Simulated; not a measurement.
# What PBE and MP2 cost for Pt4

Pt4 has 4 atoms, and is taken here with a charge of −1 and with spin multiplicity 2. A run at the MP2/def2-TZVPD level (172 basis functions) took 15 s, on 4 threads of an Arm Neoverse V2, building on an earlier run.

Neighbour distances: Pt–Pt 2.58 to 2.71 Å. Single points, run with an electronic-structure code. Settings: def2-TZVPD (172 functions); unrestricted; no search from other starts; core potential; started from an earlier run. Hardware for each run: 4 threads of an Arm Neoverse V2.

| Method | Energy (hartree) | Correlation energy (hartree) | Wall time | Notes |
| --- | --- | --- | --- | --- |
| PBE-D4 | −477.67707 | – | 8.0 s | also forces |
| B97M-V | −477.38662 | – | 30 s |  |
| r²SCAN-D4 | −477.68094 | – | 20 s |  |
| B3LYP-D4 | −477.63054 | – | 12 s |  |
| PBE0-D4 | −477.41762 | – | 12 s |  |
| MP2 | −475.50377 | −1.85042 | 15 s | no frozen orbitals |

No ratio to PBE-D4 is drawn for the higher levels, since the runs differ in settings. The highest filled level lies above zero in at least one run, where the extra charge is then held only by the finite basis. ⟨S²⟩ of the unrestricted determinant reaches 2.55, against 0.75 for a pure spin state.

The MP2 run was launched with `dft run in.yaml --threads 4 --pin off --events-out ev --progress --plain --max-ram 3916MiB`.

Times are wall-clock times, each measured once on a shared host, where other jobs can slow it. The program was a development build of December 2026, and later builds may differ in speed. Results belong to these settings; their convergence is not shown here.
